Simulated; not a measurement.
# The cost of calculations on BaTe2

The system is a crystal of composition BaTe2. A relaxation of cell and atoms at the r²SCAN+rVV10 level (6 atoms, 4×4×4 k mesh) needed 79 s, on 2 threads of an AMD EPYC 7R13 (Zen 3). Every run below took under ten minutes.

Starting cell: 6 atoms, space group P4_2/mnm, edges of 6.517, 6.517 and 6.378 Å, angles of 90°, 45.15 Å³ per atom. Relaxation of cell and atoms, run with an electronic-structure code. Further output: fields on a grid. Settings: plane waves to 500 eV with PAW; a 4×4×4 k mesh; no spin polarisation. r²SCAN+rVV10 took 79 s on 2 threads of an AMD EPYC 7R13 (Zen 3). Result: relaxed volume 46.56 Å³/atom, gap 0.60 eV.

Starting cell: 12 atoms, space group P1, edges of 6.505, 6.502 and 12.539 Å, angles of 89.2°, 90.1° and 90.7°, 44.19 Å³ per atom. Relaxation of cell and atoms, computed with an electronic-structure code. Settings: plane waves to 420 eV with PAW; a 4×4×2 k mesh; no spin polarisation. PBEsol took 7.1 min on one NVIDIA H100 GPU and 2 threads of an AMD EPYC 7R13 (Zen 3). Result: relaxed volume 38.94 Å³/atom, gap 0.47 eV.

The r²SCAN+rVV10 run was launched with `dft run input.yaml --threads 2 --pin off --max-ram 20275MiB --backend cpu --events-out ev --progress --plain --runs-dir out`.

Times are wall-clock times, each measured once on a shared host, where other jobs can slow it. Other jobs may have used the GPU too. The program was a development build of December 2026, and later builds may differ in speed. Gaps are read on the k mesh, which can miss the band edges. The results hold for the settings shown, and need not be converged.
